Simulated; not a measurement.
# The cost of calculations on Ta2NbRh

The system is a crystal of composition Ta2NbRh. A relaxation of cell and atoms at the r²SCAN level (4 atoms, 12×12×12 k mesh) needed 88 s, on 1 thread of an Arm Neoverse V2. Every run below took under five minutes.

Starting cell: 4 atoms, space group Fm-3m, edges of 4.559 Å, angles of 60°, 16.75 Å³ per atom. Relaxations of cell and atoms, run with an electronic-structure code. Settings: a 12×12×12 k mesh; no spin polarisation. Each one ran with 1 thread of an Arm Neoverse V2.

| Method | Basis | Relaxed volume (Å³/atom) | Gap (eV) | Wall time |
| --- | --- | --- | --- | --- |
| PBE | PAW, 420 eV | 16.90 | none | 34 s |
| r²SCAN | PAW, 500 eV | 16.64 | none | 88 s |

No cost ratio is given, since the runs differ in settings.

The r²SCAN run was launched with `dft run input.yaml --threads 1 --pin off --max-ram 2560MiB --backend cpu --events-out ev --progress --plain --runs-dir out`.

Each time is the wall time of a single run on a shared host, where other jobs can slow it. The program was a development build of December 2026, and later builds may differ in speed. The results hold for the settings shown, and need not be converged.
